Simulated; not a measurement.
# Timings for Zn6S6: PBE, PBE0 and more

Zn6S6 has 12 atoms, and is taken here as neutral and with spin multiplicity 1. A run at the PBE0-D4/def2-SVP level (294 basis functions) needed 30 s, on 4 threads of an Arm Neoverse V1, building on an earlier run. Every run below took under a minute.

Neighbour distances: Zn–Zn 2.74 Å, Zn–S 2.30 to 2.43 Å. Single points, run with an electronic-structure code. Settings: no search from other starts. Hardware for each run: 4 threads of an Arm Neoverse V1.

| Method | Basis | Energy (hartree) | HOMO–LUMO gap (eV) | Wall time | Notes |
| --- | --- | --- | --- | --- | --- |
| PBE-D4 | def2-SVP (294 functions) | −13061.17783 | 2.90 | 14 s | started from an earlier run; also forces |
| r²SCAN-D4 | def2-SVP (294 functions) | −13063.61782 | 3.43 | 39 s | started from an earlier run |
| HF | 6-31G (240 functions) | −13050.41216 | 9.89 | 16 s |  |
| B3LYP-D4 | 6-31G (240 functions) | −13064.28603 | 4.22 | 26 s |  |
| PBE0-D4 | def2-SVP (294 functions) | −13061.54649 | 4.78 | 30 s | started from an earlier run |

With matching settings and hardware, B3LYP-D4/6-31G took about 1.6 times as long as HF/6-31G. No ratio to HF/6-31G is drawn for PBE0-D4/def2-SVP, since the runs differ in settings.

The PBE0-D4/def2-SVP run was launched with `dft run in.yaml --threads 4 --pin off --events-out ev --progress --plain --max-ram 6963MiB`.

Times are wall-clock times, each measured once on a host shared with other jobs, which makes it rough. The times of the program are those of a development build of December 2026. Results belong to these settings; their convergence is not shown here.
